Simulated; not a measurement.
Li5Al: results and run times by method

Li5Al has 6 atoms, and is taken here with a charge of +1 and with spin multiplicity 2. A run at the CCSD(T)/def2-TZVPP level (137 basis functions) finished in 21 s, on 4 threads of an Arm Neoverse V2, building on an earlier run. Every run below took under a minute.

Neighbour distances: Li–Al 2.55 to 2.62 Å. Single points, run with an electronic-structure code. Settings: unrestricted; no search from other starts; started from an earlier run. Each run used 4 threads of an Arm Neoverse V2.

Method        Basis                       Energy (hartree)  Correlation energy (hartree)  Wall time  Notes
LDA           def2-TZVP (107 functions)   −278.14054        –                             0.65 s
PBE-D4        def2-TZVP (107 functions)   −279.62465        –                             1.4 s
r²SCAN-D4     def2-TZVP (107 functions)   −279.82036        –                             3.3 s
HF            def2-TZVP (107 functions)   −279.01655        –                             0.80 s
CAM-B3LYP-D4  def2-TZVP (107 functions)   −279.79029        –                             1.9 s
LC-ωPBE       def2-TZVP (107 functions)   −279.70095        –                             2.7 s
ωB97M-V       def2-TZVP (107 functions)   −279.79660        –                             6.0 s
PBE-QIDH      def2-TZVP (107 functions)   −279.58498        –                             2.7 s      5 frozen orbitals
MP2           def2-TZVP (107 functions)   −279.28794        −0.27139                      0.60 s     5 frozen orbitals
RPA@PBE       def2-TZVP (107 functions)   −279.56140        −0.56715                      1.9 s      5 frozen orbitals
CCSD(T)       def2-TZVPP (137 functions)  −279.34888        −0.33155                      21 s       5 frozen orbitals

No ratio to PBE-D4/def2-TZVP is drawn for the higher levels, because of different settings or a start from an earlier run.

The CCSD(T)/def2-TZVPP run was launched with:
    dft run in.yaml --threads 4 --pin off --events-out ev --progress --plain --max-ram 3916MiB

Times are wall-clock times, each measured once on a shared host, where other jobs can slow it. The times of the program are those of a development build of December 2026. The results hold for the settings shown, and need not be converged.
